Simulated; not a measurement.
# The cost of calculations on AlSiNH4ClF

AlSiNH4ClF has 9 atoms, and is taken here as neutral and with spin multiplicity 1. A run at the r²SCAN-D4/def2-SVP level (102 basis functions) took 1.6 s, on 2 threads of an Intel Xeon Platinum 8259CL (Cascade Lake). Every run below took under ten seconds.

Neighbour distances include: Si–Cl 2.10 Å, Al–Cl 2.25 Å, Al–Si 2.79 Å, Si–F 1.60 Å. Single points, computed with an electronic-structure code. Each one ran with 2 threads of an Intel Xeon Platinum 8259CL (Cascade Lake).
- r²SCAN-D4 (def2-SVP, 102 functions; no search from other starts): 1.6 s; energy −1148.69092 hartree
- HF (STO-3G, 41 functions): 0.26 s; energy −1133.42996 hartree

No cost ratio is given, since the runs differ in settings.

The r²SCAN-D4/def2-SVP run was launched with `dft run input.yaml --threads 2 --pin off --max-ram 4350MiB --events-out events.jsonl --progress --plain --runs-dir runs`.

Times are wall-clock times, each measured once on a host shared with other jobs, which makes it rough. The program was a development build of December 2026, and later builds may differ in speed. Unless noted, its times include a search for a lower state from other starts. The results hold for the settings shown, and need not be converged.
